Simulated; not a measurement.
# Timings for CHOSi: PBE, CCSD(T) and more

CHOSi has 4 atoms, and is taken here with a charge of +1 and with spin multiplicity 1. A run at the CCSD(T)/def2-QZVPP level (214 basis functions) needed 14 s, on 1 thread of an AMD EPYC 9R45 (Zen 5).

Neighbour distances: Si–O 1.86 Å, Si–C 1.75 Å, C–O 1.33 Å, C–H 1.09 Å. Single points, computed with an electronic-structure code.

| Method | Basis | Energy (hartree) | Correlation energy (hartree) | HOMO–LUMO gap (eV) | Wall time | Hardware | Notes |
| --- | --- | --- | --- | --- | --- | --- | --- |
| PBE | cc-pVDZ (51 functions) | −402.77308 | – | 2.31 | 1.2 s | 1 thread, Arm Neoverse V2 |  |
| r²SCAN | cc-pVDZ (51 functions) | −402.95011 | – | – | 2.7 s | 1 thread, Arm Neoverse V2 |  |
| HF | 6-31G* (51 functions) | −401.87004 | – | 11.54 | 0.30 s | 1 thread, Arm Neoverse V2 | no search from other starts; also forces |
| B3LYP | cc-pVDZ (51 functions) | −403.06055 | – | – | 1.4 s | 1 thread, Arm Neoverse V2 |  |
| HSE06 | cc-pVDZ (51 functions) | −402.78090 | – | – | 1.4 s | 1 thread, Arm Neoverse V2 |  |
| ωB97M-V | cc-pVDZ (51 functions) | −403.00307 | – | 9.38 | 2.9 s | 1 thread, Arm Neoverse V2 |  |
| B2PLYP | cc-pVDZ (51 functions) | −402.82375 | – | – | 1.1 s | 1 thread, Arm Neoverse V2 | 7 frozen orbitals |
| MP2 | def2-mTZVP (68 functions) | −402.31889 | −0.39139 | – | 0.42 s | 1 thread, Arm Neoverse V2 | 7 frozen orbitals |
| RPA@PBE | cc-pVDZ (51 functions) | −402.46109 | −0.59906 | – | 2.4 s | 1 thread, Arm Neoverse V2 | 7 frozen orbitals |
| MRCISD+Q(8,8) | cc-pVDZ (51 functions) | −402.30117 | – | – | 6.0 s | 1 thread, Arm Neoverse V2 | frozen core |
| SC-NEVPT2(8,8) | cc-pVDZ (51 functions) | −402.25041 | – | – | 4.5 s | 1 thread, Arm Neoverse V2 | frozen core |
| CCSD(T) | cc-pVDZ (51 functions) | −402.30337 | −0.41286 | – | 0.54 s | 1 thread, Arm Neoverse V2 | 7 frozen orbitals |
| CCSD(T) | def2-QZVPP (214 functions) | −402.48403 | −0.52724 | – | 14 s | 1 thread, AMD EPYC 9R45 (Zen 5) | 7 frozen orbitals |
| BCCD(T) | cc-pVDZ (51 functions) | −402.30352 | −0.41301 | – | 0.72 s | 1 thread, Arm Neoverse V2 | 7 frozen orbitals |
| CCSDT(Q) | cc-pVDZ (51 functions) | −402.30594 | −0.41543 | – | 13 s | 1 thread, Arm Neoverse V2 | 7 frozen orbitals |

With matching settings and hardware, RPA@PBE/cc-pVDZ took about 2.0 times as long as PBE/cc-pVDZ, SC-NEVPT2(8,8)/cc-pVDZ about 3.9 times and CCSDT(Q)/cc-pVDZ about 11 times. No ratio to PBE/cc-pVDZ is drawn for some of the others, because of different hardware or settings or a very short run. CCSDT(Q)/cc-pVDZ lies 2.57 millihartree below CCSD(T)/cc-pVDZ.

The CCSD(T)/def2-QZVPP run was launched with `dft run in.yaml --threads 1 --pin off --events-out ev --progress --plain --max-ram 2393MiB`.

Each time is the wall time of a single run on a host shared with other jobs, which makes it rough. The program was a development build of December 2026, and later builds may differ in speed. Unless noted, its times include a search for a lower state from other starts. The results hold for the settings shown, and need not be converged.
